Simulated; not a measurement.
# Timings for C2H6AlBrO: r²SCAN, CCSD(T) and more

C2H6AlBrO has 11 atoms, and is taken here as neutral and with spin multiplicity 1. A run at the CCSD(T)/def2-SVP level (122 basis functions) needed 12 s, on 2 threads of an Intel Xeon 6975P-C (Granite Rapids). Every run below took under a minute.

Neighbour distances include: Al–Br 2.31 Å, Al–O 2.01 Å, Al–C 1.95 Å, C–O 1.54 Å. Single points, computed with an electronic-structure code. Each run used 2 threads of an Intel Xeon 6975P-C (Granite Rapids).
- MP2 (def2-TZVPP, 267 functions; 17 frozen orbitals): 6.6 s; energy −2969.51546 hartree, correlation energy −0.94607 hartree
- CCSD(T) (def2-SVP, 122 functions; 17 frozen orbitals): 12 s; energy −2968.81669 hartree, correlation energy −0.82928 hartree

No cost ratio is given, since the runs differ in settings.

Another geometry was used too. Neighbour distances include: Al–Br 2.27 Å, Al–O 1.87 Å, Al–C 1.98 to 2.00 Å, C–O 1.51 Å. Single point, computed with an electronic-structure code. Settings: def2-SVP (122 functions); no search from other starts. r²SCAN-D4 took 1.1 s on 2 threads of an Intel Xeon 6975P-C (Granite Rapids). Result: energy −2971.07218 hartree, HOMO–LUMO gap 6.36 eV.

The CCSD(T)/def2-SVP run was launched with `dft run input.yaml --threads 2 --pin off --max-ram 5220MiB --events-out events.jsonl --progress --plain --runs-dir runs`.

Times are wall-clock times, each measured once on a host shared with other jobs, which makes it rough. The program was a development build of December 2026, and later builds may differ in speed. Unless noted, its times include a search for a lower state from other starts. Results belong to these settings; their convergence is not shown here.
